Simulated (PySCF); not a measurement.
# C10H8F2O2 at 2 levels of theory: results, times and hardware

C10H8F2O2 (SMILES COc1cc2cccc(C(F)F)c2o1) has 22 atoms, and is taken here as neutral and with spin multiplicity 1. A run at the PBE0/def2-SVP level (236 basis functions) finished in 27 s in PySCF, on 1 thread of an Arm Neoverse V1. Every run below took under five minutes.

Neighbour distances: C–F 1.36 Å, C–O 1.34 to 1.41 Å, C–C 1.36 to 1.50 Å, C–H 1.07 to 1.10 Å. NMR calculation, computed with PySCF 2.14.0 (with in-house routines). Settings: 6-31G* (212 functions); density fitting. ωB97X-D took 66 s on 1 thread of an Arm Neoverse V1. Result: mean C shielding 83.2 ppm, mean H shielding 26.55 ppm, HOMO–LUMO gap 8.93 eV.

The geometry is the same as above. Single point, run with PySCF 2.14.0 (with in-house routines). Settings: def2-SVP (236 functions); density fitting. PBE0 took 27 s on 1 thread of an Arm Neoverse V1. Result: energy −734.65992 hartree, HOMO–LUMO gap 5.52 eV, dipole 4.96 D.

Each time is the wall time of a single run on a shared host, where other jobs can slow it. The results hold for the settings shown, and need not be converged.
